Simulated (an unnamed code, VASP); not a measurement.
# Timings for NdB2: PBE and HSE06

The system is a crystal of composition NdB2. A run at the HSE06 level (3 atoms, 4×4×3 k mesh) took 37 min in VASP, with 1 MPI rank on an AMD EPYC (Zen 3).

Cell: 3 atoms, space group P6/mmm, edges of 3.385, 3.385 and 3.993 Å, angles of 90°, 90° and 120°, 13.21 Å³ per atom. Single point with forces, stress and populations, run with VASP 6.6.1. Settings: plane waves to 520 eV with PAW (B, Nd); a 4×4×3 k mesh; spin-polarised. HSE06 took 37 min with 1 MPI rank on an AMD EPYC (Zen 3). Result: no gap, pressure −1.1 GPa, net moment 3.85 μB.

The time of HSE06 includes a first step with PBE, which took 1.7 min.

Another cell: 3 atoms, space group P6/mmm, edges of 3.226, 3.226 and 4.147 Å, angles of 90°, 90° and 120°, 12.46 Å³ per atom. Single point with forces and stress, run with the unnamed code. Settings: plane waves to 420 eV with PAW; a 12×12×8 k mesh; no spin polarisation; PBE. Result: no gap, pressure −10.4 GPa.

Each step of the HSE06 run was launched with `mpirun -np 1 vasp_std > vasp.out`.

Times are wall-clock times, each measured once on a host shared with other jobs, which makes it rough. The 4×4×3 mesh is coarse, and a denser one would cost more. Some runs may not have reached the lowest state. The results hold for the settings shown, and need not be converged.
